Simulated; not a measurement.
# How long does CCSD(T) take for C2H9AlFN?

C2H9AlFN has 14 atoms, and is taken here as neutral and with spin multiplicity 1. A run at the CCSD(T)/def2-TZVPP level (292 basis functions) needed 2.4 min, on 8 threads of an Arm Neoverse V1.

Neighbour distances include: Al–F 1.66 Å, Al–N 1.76 Å, Al–C 1.94 Å, N–H 1.01 Å. No bond of normal length joins CH5AlFN and CH4, which come within 2.64 Å. The geometry need not be a minimum. Single points, computed with an electronic-structure code. Hardware for each run: 8 threads of an Arm Neoverse V1.

| Method | Basis | Energy (hartree) | Correlation energy (hartree) | HOMO–LUMO gap (eV) | Wall time | Notes |
| --- | --- | --- | --- | --- | --- | --- |
| LDA | def2-TZVPP (292 functions) | −475.95584 | – | – | 0.90 s |  |
| PBE-D4 | def2-TZVPP (292 functions) | −478.47896 | – | – | 1.4 s |  |
| B97M-V | def2-TZVPP (292 functions) | −478.79741 | – | – | 6.0 s |  |
| r²SCAN-D4 | def2-TZVPP (292 functions) | −478.74953 | – | – | 2.6 s |  |
| HF | STO-3G (38 functions) | −470.93101 | – | – | 0.10 s |  |
| B3LYP-D4 | def2-TZVPP (292 functions) | −478.94900 | – | – | 1.7 s |  |
| PBE0-D4 | def2-TZVPP (292 functions) | −478.52368 | – | 7.61 | 2.0 s |  |
| ωB97M-V | def2-TZVPP (292 functions) | −478.77608 | – | – | 5.5 s |  |
| B2PLYP | def2-TZVPP (292 functions) | −478.60716 | – | – | 3.5 s | 9 frozen orbitals |
| MP2 | def2-QZVPP (568 functions) | −478.04262 | −0.99686 | – | 16 s | 9 frozen orbitals |
| RPA@PBE | def2-TZVPP (292 functions) | −478.49376 | −1.52066 | – | 4.6 s | 9 frozen orbitals |
| CCSD(T) | def2-TZVPP (292 functions) | −478.03029 | −1.00408 | – | 2.4 min | 9 frozen orbitals |

With matching settings and hardware, B2PLYP/def2-TZVPP took about 2.6 times as long as PBE-D4/def2-TZVPP, RPA@PBE/def2-TZVPP about 3.4 times and CCSD(T)/def2-TZVPP about 110 times. No ratio to PBE-D4/def2-TZVPP is drawn for MP2/def2-QZVPP, since the runs differ in settings.

The CCSD(T)/def2-TZVPP run was launched with `dft run in.yaml --threads 8 --pin off --events-out ev --progress --plain --max-ram 19148MiB`.

Each time is the wall time of a single run on a shared host, where other jobs can slow it. The program was a development build of December 2026, and later builds may differ in speed. Unless noted, its times include a search for a lower state from other starts. Results belong to these settings; their convergence is not shown here.
